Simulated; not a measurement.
# Timings for BSiH4SOF: PBE, CCSD(T) and more

BSiH4SOF (SMILES F[SiH2]OBS) has 9 atoms, and is taken here as neutral and with spin multiplicity 1. A run at the CCSD(T)/def2-TZVPP level (233 basis functions) needed 1.8 min, on 4 threads of an Arm Neoverse V1.

Neighbour distances include: Si–F 1.60 Å, Si–O 1.62 Å, B–S 1.80 Å, B–O 1.35 Å. Single points, run with an electronic-structure code. Each run used 4 threads of an Arm Neoverse V1.

| Method | Basis | Energy (hartree) | Correlation energy (hartree) | HOMO–LUMO gap (eV) | Dipole (D) | Wall time | Notes |
| --- | --- | --- | --- | --- | --- | --- | --- |
| PBE-D4 | def2-TZVPP (233 functions) | −889.75953 | – | 5.35 | 1.48 | 2.2 s | also forces |
| r²SCAN-D4 | def2-TZVPP (233 functions) | −890.15448 | – | 5.98 | 1.52 | 4.5 s | also forces |
| PBE0-D4 | def2-TZVPP (233 functions) | −889.82928 | – | 7.53 | – | 2.8 s |  |
| ωB97M-V | def2-TZVPP (233 functions) | −890.19831 | – | 11.68 | 1.50 | 11 s | also forces |
| ωB97X-V | def2-TZVPP (233 functions) | −890.12946 | – | 12.06 | – | 7.0 s |  |
| B2PLYP | def2-TZVPP (233 functions) | −889.93107 | – | – | – | 4.8 s | 13 frozen orbitals |
| MP2 | def2-QZVPP (431 functions) | −889.07163 | −0.95089 | – | – | 22 s | 13 frozen orbitals |
| CCSD(T) | def2-TZVPP (233 functions) | −889.03871 | −0.94867 | – | – | 1.8 min | 13 frozen orbitals |

At the same numerical settings on the same kind of machine, r²SCAN-D4/def2-TZVPP took about 2.0 times as long as PBE-D4/def2-TZVPP, and ωB97M-V/def2-TZVPP about 4.8 times. No ratio to PBE-D4/def2-TZVPP is drawn for the other higher levels, since the runs differ in settings.

The CCSD(T)/def2-TZVPP run was launched with `dft run in.yaml --threads 4 --pin off --events-out ev --progress --plain --max-ram 10444MiB`.

Times are wall-clock times, each measured once on a host shared with other jobs, which makes it rough. The times of the program are those of a development build of December 2026. Unless noted, its times include a search for a lower state from other starts. The results hold for the settings shown, and need not be converged.
